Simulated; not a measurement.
# C2H3ClOZn: results and run times by method

C2H3ClOZn has 8 atoms, and is taken here as neutral and with spin multiplicity 1. A run at the CCSD(T)/def2-TZVPP level (241 basis functions) needed 56 s, on 4 threads of an AMD EPYC 9R45 (Zen 5). Every run below took under a minute.

Neighbour distances include: Zn–O 1.89 Å, Zn–C 2.04 to 2.34 Å, C–Cl 1.75 Å, C–O 1.40 Å. Single points, computed with an electronic-structure code. Each run used 4 threads of an AMD EPYC 9R45 (Zen 5).

| Method | Basis | Energy (hartree) | Correlation energy (hartree) | HOMO–LUMO gap (eV) | Dipole (D) | Wall time | Notes |
| --- | --- | --- | --- | --- | --- | --- | --- |
| LDA | def2-TZVPP (241 functions) | −2387.22553 | – | 1.76 | – | 0.70 s |  |
| revPBE-D4 | def2-TZVPP (241 functions) | −2392.62482 | – | 1.80 | – | 1.0 s |  |
| B97M-V | def2-TZVPP (241 functions) | −2392.35070 | – | 2.00 | – | 3.7 s |  |
| r²SCAN-D4 | def2-TZVPP (241 functions) | −2392.72252 | – | 2.10 | 2.56 | 2.0 s | also forces |
| CAM-B3LYP-D4 | def2-TZVPP (241 functions) | −2392.90384 | – | 5.74 | – | 1.9 s |  |
| HSE06-D4 | def2-TZVPP (241 functions) | −2392.26077 | – | 2.88 | – | 1.6 s |  |
| PBE0-D4 | def2-TZVPP (241 functions) | −2392.27761 | – | 3.64 | – | 1.5 s |  |
| PBE-QIDH | def2-TZVPP (241 functions) | −2391.91568 | – | – | – | 2.9 s | 17 frozen orbitals |
| MP2 | def2-QZVPP (431 functions) | −2391.06212 | −1.36965 | – | – | 9.5 s | 17 frozen orbitals |
| RPA@PBE | def2-TZVPP (241 functions) | −2391.39266 | −1.85486 | – | – | 2.4 s | 17 frozen orbitals |
| CCSD(T) | def2-TZVPP (241 functions) | −2390.93458 | −1.30436 | – | – | 56 s | 17 frozen orbitals |

On like hardware and at like settings, PBE-QIDH/def2-TZVPP took about 2.9 times as long as revPBE-D4/def2-TZVPP, RPA@PBE/def2-TZVPP about 2.4 times and CCSD(T)/def2-TZVPP about 56 times. No ratio to revPBE-D4/def2-TZVPP is drawn for r²SCAN-D4/def2-TZVPP or MP2/def2-QZVPP, since the runs differ in settings.

The CCSD(T)/def2-TZVPP run was launched with `dft run in.yaml --threads 4 --pin off --events-out ev --progress --plain --max-ram 10444MiB`.

Each time is the wall time of a single run on a host shared with other jobs, which makes it rough. The times of the program are those of a development build of December 2026. Unless noted, its times include a search for a lower state from other starts. The results hold for the settings shown, and need not be converged.
